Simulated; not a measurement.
# C2H7AlN2Si at 8 levels of theory: results, times and hardware

C2H7AlN2Si has 13 atoms, and is taken here as neutral and with spin multiplicity 1. A run at the CCSD(T)/def2-TZVPP level (306 basis functions) took 18 min, on 4 threads of an Arm Neoverse V1.

Neighbour distances include: Al–Si 2.49 Å, Si–N 1.69 to 2.13 Å, Si–C 1.85 Å, Al–N 1.90 Å. Single points, computed with an electronic-structure code. Each run used 4 threads of an Arm Neoverse V1.

| Method | Basis | Energy (hartree) | Correlation energy (hartree) | HOMO–LUMO gap (eV) | Dipole (D) | Wall time | Notes |
| --- | --- | --- | --- | --- | --- | --- | --- |
| PBE-D4 | def2-TZVPP (306 functions) | −721.42962 | – | 3.61 | 3.62 | 4.0 s | also forces |
| r²SCAN-D4 | def2-TZVPP (306 functions) | −721.78100 | – | 3.94 | 3.72 | 8.0 s | also forces |
| PBE0-D4 | def2-TZVPP (306 functions) | −721.48862 | – | 5.43 | – | 5.5 s |  |
| ωB97M-V | def2-TZVPP (306 functions) | −721.82528 | – | 9.36 | 3.54 | 19 s | also forces |
| ωB97X-V | def2-TZVPP (306 functions) | −721.79158 | – | 9.62 | – | 13 s |  |
| B2PLYP | def2-TZVPP (306 functions) | −721.54265 | – | – | – | 10 s | 14 frozen orbitals |
| MP2 | def2-QZVPP (578 functions) | −720.66673 | −1.00376 | – | – | 40 s | 14 frozen orbitals |
| CCSD(T) | def2-TZVPP (306 functions) | −720.66671 | −1.02846 | – | – | 18 min | 14 frozen orbitals |

At the same numerical settings on the same kind of machine, r²SCAN-D4/def2-TZVPP took about 2.0 times as long as PBE-D4/def2-TZVPP, and ωB97M-V/def2-TZVPP about 4.6 times. No ratio to PBE-D4/def2-TZVPP is drawn for the other higher levels, since the runs differ in settings.

The CCSD(T)/def2-TZVPP run was launched with `dft run in.yaml --threads 4 --pin off --events-out ev --progress --plain --max-ram 10444MiB`.

Each time is the wall time of a single run on a shared host, where other jobs can slow it. The program was a development build of December 2026, and later builds may differ in speed. Unless noted, its times include a search for a lower state from other starts. The results hold for the settings shown, and need not be converged.
